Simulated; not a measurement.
# How long does CCSD(T) take for GeNHO?

GeNHO (SMILES O[N+]#[Ge]) has 4 atoms, and is taken here with a charge of +1 and with spin multiplicity 2. A run at the CCSD(T)/def2-TZVP level (116 basis functions) took 2.7 min, on 1 thread of an Intel Xeon at 2.5 GHz (Skylake/Cascade Lake).

Neighbour distances: Ge–N 1.72 Å, N–O 1.28 Å, O–H 1.00 Å. Single points, computed with an electronic-structure code. Settings: unrestricted. Each one ran with 1 thread of an Intel Xeon at 2.5 GHz (Skylake/Cascade Lake).
- r²SCAN-D4 (def2-SVP, 65 functions; no search from other starts): 5.1 s; energy −2206.75221 hartree
- HF (STO-3G, 29 functions): 5.7 s; energy −2179.65019 hartree

No cost ratio is given, since the runs differ in settings. ⟨S²⟩ of the unrestricted determinant reaches 0.99, against 0.75 for a pure spin state. A busy host probably lengthened the run of HF/STO-3G.

Another geometry was used too. Neighbour distances: Ge–N 1.76 Å, N–O 1.27 Å, O–H 0.99 Å. Single point, run with an electronic-structure code. Settings: def2-TZVP (116 functions); unrestricted. CCSD(T) (11 frozen orbitals) took 2.7 min on 1 thread of an Intel Xeon at 2.5 GHz (Skylake/Cascade Lake). Result: energy −2205.60082 hartree, correlation energy −0.65597 hartree.

The CCSD(T)/def2-TZVP run was launched with `dft run input.yaml --threads 1 --pin off --max-ram 2610MiB --events-out events.jsonl --progress --plain --runs-dir runs`.

Times are wall-clock times, each measured once on a shared host, where other jobs can slow it. The times of the program are those of a development build of December 2026. Unless noted, its times include a search for a lower state from other starts. Results belong to these settings; their convergence is not shown here.
